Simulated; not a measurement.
# What PBE and PBE0 cost for Ge2Se3

Ge2Se3 has 5 atoms, and is taken here as neutral and with spin multiplicity 1. A run at the PBE0-D4/def2-TZVPD level (279 basis functions) finished in 18 s, on 4 threads of an Arm Neoverse V2.

Neighbour distances: Ge–Se 2.48 Å, Ge–Ge 2.69 Å. Single points, run with an electronic-structure code. Settings: def2-TZVPD (279 functions); no search from other starts. Each one ran with 4 threads of an Arm Neoverse V2.

| Method | Energy (hartree) | HOMO–LUMO gap (eV) | Wall time | Notes |
| --- | --- | --- | --- | --- |
| PBE-D4 | −11357.13461 | 0.14 | 7.5 s | started from an earlier run |
| r²SCAN-D4 | −11358.76414 | 0.28 | 16 s | started from an earlier run |
| PBE0-D4 | −11357.44865 | 1.76 | 18 s |  |

No ratio to PBE-D4 is drawn for r²SCAN-D4 or PBE0-D4, because of different settings or a start from an earlier run.

The PBE0-D4 run was launched with `dft run in.yaml --threads 4 --pin off --events-out ev --progress --plain --max-ram 4787MiB`.

Each time is the wall time of a single run on a host shared with other jobs, which makes it rough. The times of the program are those of a development build of December 2026. Results belong to these settings; their convergence is not shown here.
